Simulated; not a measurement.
# The cost of calculations on CHGeMgS

CHGeMgS (SMILES [S]1[CH]2[Ge][Mg-]12) has 5 atoms, and is taken here with a charge of −1 and with spin multiplicity 1. A run at the CCSD(T)/def2-SVPD level (114 basis functions) finished in 73 s, on 2 threads of an Intel Xeon at 2.5 GHz (Skylake/Cascade Lake). Every run below took under five minutes.

Neighbour distances include: Mg–Ge 2.62 Å, Ge–C 1.88 Å, Mg–S 2.42 Å, C–S 1.79 Å. Single points, computed with an electronic-structure code. Hardware for each run: 2 threads of an Intel Xeon at 2.5 GHz (Skylake/Cascade Lake).

| Method | Basis | Energy (hartree) | Correlation energy (hartree) | Wall time | Notes |
| --- | --- | --- | --- | --- | --- |
| MP2 | def2-TZVPPD (194 functions) | −2711.77412 | −0.80454 | 46 s | 16 frozen orbitals |
| CCSD(T) | def2-SVPD (114 functions) | −2711.06801 | −0.60944 | 73 s | 16 frozen orbitals |

No ratio is drawn from the two times, since the runs differ in settings.

Another geometry was used too. Neighbour distances include: Mg–Ge 2.43 Å, Ge–C 1.84 Å, Mg–S 2.60 Å, C–S 1.76 Å. Single point, computed with an electronic-structure code. Settings: def2-SVPD (114 functions); no search from other starts. r²SCAN-D4 took 3.6 s on 2 threads of an Intel Xeon at 2.5 GHz (Skylake/Cascade Lake). Result: energy −2713.44802 hartree.

The CCSD(T)/def2-SVPD run was launched with `dft run input.yaml --threads 2 --pin off --max-ram 4350MiB --events-out events.jsonl --progress --plain --runs-dir runs`.

Times are wall-clock times, each measured once on a shared host, where other jobs can slow it. The program was a development build of December 2026, and later builds may differ in speed. Unless noted, its times include a search for a lower state from other starts. Results belong to these settings; their convergence is not shown here.
